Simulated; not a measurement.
# How long does HSE06 take for Sr8Sn8HO24?

The system is a supercell of composition Sr8Sn8HO24 with a charge of −1 per cell. A run at the HSE06 level (41 atoms, 1×1×1 shifted k mesh) took 11 s, on one NVIDIA GB300 GPU and 8 threads of an Arm Neoverse V2. Every run below took under a minute.

Cell: 41 atoms, edges of 8.117 Å, angles of 90°, 13.04 Å³ per atom. Single point with forces, populations and analysis of states, computed with an electronic-structure code. Settings: plane waves to 420 eV with PAW; a 1×1×1 shifted k mesh; no spin polarisation; symmetry off. HSE06 took 11 s on one NVIDIA GB300 GPU and 8 threads of an Arm Neoverse V2. Result: gap 3.02 eV, largest force 0.311 eV/Å.

Starting cell: 41 atoms, edges of 8.117 Å, angles of 90°, 13.04 Å³ per atom. Its atoms' positions may differ from those above. Relaxation of the atoms, computed with an electronic-structure code. Further output: populations. Settings: plane waves to 420 eV with PAW; a 1×1×1 shifted k mesh; no spin polarisation; symmetry off. PBEsol took 15 s on one NVIDIA GB300 GPU and 8 threads of an Arm Neoverse V2. Result: gap 1.56 eV.

The HSE06 run was launched with `dft run in.yaml --threads 8 --pin off --max-ram 118750MiB --runs-dir r --events-out ev --progress --plain --backend cuda --devices 0,`.

Each time is the wall time of a single run on a shared host, where other jobs can slow it. Other jobs may have used the GPU too. The program was a development build of December 2026, and later builds may differ in speed. Gaps lie between the cell's highest filled and lowest empty level on the k mesh. The 1×1×1 mesh is coarse, and a denser one would cost more. The results hold for the settings shown, and need not be converged.
